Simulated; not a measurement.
CH7BGaN: results and run times by method

CH7BGaN (SMILES NB[CH2][GaH2]) has 11 atoms, and is taken here as neutral and with spin multiplicity 1. A run at the r²SCAN-D4/def2-SVP level (109 basis functions) finished in 1.1 s, on 2 threads of an Intel Xeon 6975P-C (Granite Rapids). Every run below took under ten seconds.

Neighbour distances include: Ga–C 2.03 Å, B–N 1.39 Å, B–C 1.58 Å, Ga–H 1.59 to 1.60 Å. Single points, computed with an electronic-structure code. Hardware for each run: 2 threads of an Intel Xeon 6975P-C (Granite Rapids).

Method     Basis                     Energy (hartree)  HOMO–LUMO gap (eV)  Wall time  Notes
r²SCAN-D4  def2-SVP (109 functions)  −2046.37908       4.52                1.1 s      no search from other starts
HF         STO-3G (40 functions)     −2020.48830       –                   0.36 s

No cost ratio is given, since the runs differ in settings.

The r²SCAN-D4/def2-SVP run was launched with:
    dft run input.yaml --threads 2 --pin off --max-ram 4350MiB --events-out events.jsonl --progress --plain --runs-dir runs

Times are wall-clock times, each measured once on a host shared with other jobs, which makes it rough. The times of the program are those of a development build of December 2026. Unless noted, its times include a search for a lower state from other starts. The results hold for the settings shown, and need not be converged.
